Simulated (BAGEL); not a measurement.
# Timings for C3H4BO: HF, B3LYP and more

C3H4BO has 9 atoms, and is taken here with a charge of +1 and with spin multiplicity 1. A run at the B3LYP/def2-SVP level (90 basis functions) needed 11 s in BAGEL, on 1 thread of an Intel Xeon Platinum 8375C (Ice Lake).

Neighbour distances include: C–O 1.43 Å, B–O 1.30 Å, C–C 1.22 Å, B–C 1.47 Å. Single points, run with BAGEL 1.2.2. Settings: def2-SVP (90 functions); density fitting with qzvpp-jkfit. Each run used 1 thread of an Intel Xeon Platinum 8375C (Ice Lake).

| Method | Energy (hartree) | HOMO–LUMO gap (eV) | Wall time |
| --- | --- | --- | --- |
| HF | −214.98976 | 11.92 | 2.1 s |
| B3LYP | −216.28702 | 5.01 | 11 s |
| PBE0 | −216.01505 | 5.49 | 11 s |

No ratio to HF is drawn for B3LYP or PBE0, because of a very short run.

The B3LYP run was launched with `BAGEL_NUM_THREADS=1 BAGEL dft.json > dft.out`.

Each time is the wall time of a single run on a shared host, where other jobs can slow it. Results belong to these settings; their convergence is not shown here.
